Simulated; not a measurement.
# GaNH3F3: results and run times by method

GaNH3F3 has 8 atoms, and is taken here as neutral and with spin multiplicity 3, which need not be its ground state. A run at the PBE0-D4/def2-TZVP level (190 basis functions) needed 14 s, on 4 threads of an Arm Neoverse V2. Every run below took under a minute.

Neighbour distances: Ga–F 1.77 Å, Ga–N 2.08 Å, N–H 1.03 Å. Single points, run with an electronic-structure code. Settings: def2-TZVP (190 functions); unrestricted; no search from other starts. Each run used 4 threads of an Arm Neoverse V2.

| Method | Energy (hartree) | Wall time | Notes |
| --- | --- | --- | --- |
| PBE-D4 | −2280.39145 | 8.0 s | started from an earlier run |
| r²SCAN-D4 | −2280.85261 | 19 s | started from an earlier run |
| PBE0-D4 | −2280.39097 | 14 s |  |

No ratio to PBE-D4 is drawn for r²SCAN-D4 or PBE0-D4, because of different settings or a start from an earlier run.

The PBE0-D4 run was launched with `dft run in.yaml --threads 4 --pin off --events-out ev --progress --plain --max-ram 3916MiB`.

Each time is the wall time of a single run on a shared host, where other jobs can slow it. The times of the program are those of a development build of December 2026. Results belong to these settings; their convergence is not shown here.
